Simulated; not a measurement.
# How long does r²SCAN take for C6H5ClN2?

C6H5ClN2 (SMILES C=Nc1ccnc(Cl)c1) has 14 atoms, and is taken here as neutral and with spin multiplicity 1. A run at the r²SCAN-D4/def2-SVP level (155 basis functions) took 1.9 s, on 4 threads of an Arm Neoverse V2.

Neighbour distances: C–Cl 1.72 Å, C–N 1.25 to 1.37 Å, C–C 1.38 to 1.40 Å, C–H 1.08 to 1.09 Å. Single points, computed with an electronic-structure code. Hardware for each run: 4 threads of an Arm Neoverse V2.

| Method | Basis | Energy (hartree) | Wall time | Notes |
| --- | --- | --- | --- | --- |
| r²SCAN-D4 | def2-SVP (155 functions) | −800.70426 | 1.9 s | no search from other starts |
| HF | STO-3G (54 functions) | −789.31824 | 0.22 s |  |

No cost ratio is given, since the runs differ in settings.

The r²SCAN-D4/def2-SVP run was launched with `dft run input.yaml --threads 4 --pin off --max-ram 7830MiB --events-out events.jsonl --progress --plain --runs-dir runs`.

Times are wall-clock times, each measured once on a host shared with other jobs, which makes it rough. The program was a development build of December 2026, and later builds may differ in speed. Unless noted, its times include a search for a lower state from other starts. Results belong to these settings; their convergence is not shown here.
